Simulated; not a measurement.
# Timings for C2H5AlZn: PBE0, CCSD(T) and more

C2H5AlZn has 9 atoms, and is taken here as neutral and with spin multiplicity 1. A run at the CCSD(T)/def2-SVP level (102 basis functions) needed 19 s, on 1 thread of an Arm Neoverse V1. Every run below took under a minute.

Neighbour distances include: Zn–Al 2.76 Å, Zn–C 2.16 to 2.26 Å, Al–C 2.01 Å, C–C 1.23 Å. Single points, run with an electronic-structure code. Each one ran with 1 thread of an Arm Neoverse V1.
- PBE0 (def2-TZVPD, 213 functions; also forces): 17 s; energy −2100.53610 hartree, HOMO–LUMO gap 7.19 eV, dipole 2.36 D
- MP2 (def2-TZVPP, 238 functions; 12 frozen orbitals): 13 s; energy −2099.58276 hartree, correlation energy −1.25194 hartree
- CCSD(T) (def2-SVP, 102 functions; 12 frozen orbitals): 19 s; energy −2098.66442 hartree, correlation energy −0.75300 hartree

No ratio to PBE0/def2-TZVPD is drawn for MP2/def2-TZVPP or CCSD(T)/def2-SVP, since the runs differ in settings.

The CCSD(T)/def2-SVP run was launched with `dft run input.yaml --threads 1 --pin off --max-ram 2610MiB --events-out events.jsonl --progress --plain --runs-dir runs`.

Each time is the wall time of a single run on a host shared with other jobs, which makes it rough. The program was a development build of December 2026, and later builds may differ in speed. Unless noted, its times include a search for a lower state from other starts. Results belong to these settings; their convergence is not shown here.
